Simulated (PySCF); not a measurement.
# How long does PBE0 take for C5H7F2NOSi?

C5H7F2NOSi (SMILES N#C[SiH]1CC(F)OCC1F) has 17 atoms, and is taken here as neutral and with spin multiplicity 1. An NMR calculation at the PBE0/pcSseg-1 level (212 basis functions) took 64 s in PySCF, on 1 thread of an Arm Neoverse N1.

Neighbour distances include: Si–C 1.86 to 1.90 Å, C–F 1.37 to 1.38 Å, C–O 1.38 to 1.41 Å, C–N 1.16 Å. NMR calculations, run with PySCF 2.14.0 (with in-house routines). Settings: pcSseg-1 (212 functions); density fitting. Hardware for each run: 1 thread of an Arm Neoverse N1.
- KT2: 89 s; mean C shielding 107.5 ppm, mean H shielding 27.44 ppm, HOMO–LUMO gap 5.31 eV
- PBE0 (continuum solvent, dichloromethane): 64 s; mean C shielding 105.5 ppm, mean H shielding 27.40 ppm, HOMO–LUMO gap 7.47 eV

No ratio is drawn from the two times, since the runs differ in settings.

Times are wall-clock times, each measured once on a shared host, where other jobs can slow it. Results belong to these settings; their convergence is not shown here.
